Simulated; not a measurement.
# Timings for BSiH3ClF: PBE, CCSD(T) and more

BSiH3ClF has 7 atoms, and is taken here as neutral and with spin multiplicity 1. A run at the CCSD(T)/def2-TZVPP level (188 basis functions) took 51 s, on 2 threads of an Arm Neoverse V2. Every run below took under a minute.

Neighbour distances include: Si–F 1.60 Å, B–Cl 1.74 Å, B–Si 2.00 Å, Cl–H 1.46 Å. Single points, computed with an electronic-structure code. Settings: def2-TZVPP (188 functions). Hardware for each run: 2 threads of an Arm Neoverse V2.
- PBE-D4: 1.9 s; energy −875.70678 hartree
- r²SCAN-D4: 3.8 s; energy −876.06007 hartree
- B3LYP-D4: 2.2 s; energy −876.22476 hartree
- PBE0-D4: 2.4 s; energy −875.76813 hartree, HOMO–LUMO gap 3.36 eV
- ωB97M-V: 8.0 s; energy −876.07821 hartree
- CCSD(T) (12 frozen orbitals): 51 s; energy −875.01560 hartree, correlation energy −0.75283 hartree

With matching settings and hardware, r²SCAN-D4 took about 2.0 times as long as PBE-D4, ωB97M-V about 4.2 times and CCSD(T) about 27 times.

The CCSD(T) run was launched with `dft run in.yaml --threads 2 --pin off --events-out ev --progress --plain --max-ram 4352MiB`.

Each time is the wall time of a single run on a shared host, where other jobs can slow it. The program was a development build of December 2026, and later builds may differ in speed. Unless noted, its times include a search for a lower state from other starts. Results belong to these settings; their convergence is not shown here.
